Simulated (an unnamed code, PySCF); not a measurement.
# Timings for CH4F2GaN: BLYP, CCSD(T) and more

CH4F2GaN (SMILES C[NH][Ga]([F])[F]) has 9 atoms, and is taken here as neutral and with spin multiplicity 1. A run at the CCSD(T)/def2-TZVPP level (228 basis functions) took 2.8 min in the unnamed code, on 4 threads of an Arm Neoverse V1.

Neighbour distances include: Ga–F 1.74 Å, Ga–N 1.79 Å, C–N 1.45 Å, N–H 1.01 Å. Single points, run with the unnamed code. Hardware for each run: 4 threads of an Arm Neoverse V1.

| Method | Basis | Energy (hartree) | Correlation energy (hartree) | HOMO–LUMO gap (eV) | Dipole (D) | Wall time | Notes |
| --- | --- | --- | --- | --- | --- | --- | --- |
| BLYP-D4 | def2-TZVPP (228 functions) | −2220.06467 | – | 3.96 | – | 1.7 s |  |
| revPBE-D4 | def2-TZVPP (228 functions) | −2219.80910 | – | 4.14 | – | 1.9 s |  |
| B97M-V | def2-TZVPP (228 functions) | −2219.58051 | – | 4.51 | – | 8.0 s |  |
| r²SCAN-D4 | def2-TZVPP (228 functions) | −2219.89025 | – | 4.67 | 3.39 | 4.2 s | also forces |
| HSE06-D4 | def2-TZVPP (228 functions) | −2219.46886 | – | 5.64 | – | 2.9 s |  |
| PBE0-D4 | def2-TZVPP (228 functions) | −2219.48271 | – | 6.42 | – | 2.6 s |  |
| ωB97X-V | def2-TZVPP (228 functions) | −2219.76262 | – | 10.97 | – | 7.0 s |  |
| PBE-QIDH | def2-TZVPP (228 functions) | −2219.11130 | – | – | – | 4.9 s | 13 frozen orbitals |
| MP2 | def2-QZVPP (437 functions) | −2218.49347 | −1.43201 | – | – | 19 s | 13 frozen orbitals |
| RPA@PBE | def2-TZVPP (228 functions) | −2218.62305 | −1.69765 | – | – | 5.0 s | 13 frozen orbitals |
| CCSD(T) | def2-TZVPP (228 functions) | −2218.16424 | −1.15811 | – | – | 2.8 min | 13 frozen orbitals |

With matching settings and hardware, PBE-QIDH/def2-TZVPP took about 2.9 times as long as BLYP-D4/def2-TZVPP, RPA@PBE/def2-TZVPP about 2.9 times and CCSD(T)/def2-TZVPP about 100 times. No ratio to BLYP-D4/def2-TZVPP is drawn for r²SCAN-D4/def2-TZVPP or MP2/def2-QZVPP, since the runs differ in settings.

Another geometry was used too. Neighbour distances include: Ga–F 1.75 Å, Ga–N 1.87 Å, C–N 1.46 Å, N–H 1.02 Å. Single point, computed with PySCF 2.14.0. Settings: def2-SVP (108 functions). G₀W₀@PBE0 result: HOMO–LUMO gap 10.50 eV.

The GW gap is that between quasiparticle levels.

The CCSD(T)/def2-TZVPP run was launched with `dft run in.yaml --threads 4 --pin off --events-out ev --progress --plain --max-ram 10444MiB`.

Times are wall-clock times, each measured once on a host shared with other jobs, which makes it rough. The times of the unnamed code are those of a development build of December 2026. Unless noted, its times include a search for a lower state from other starts. Results belong to these settings; their convergence is not shown here.
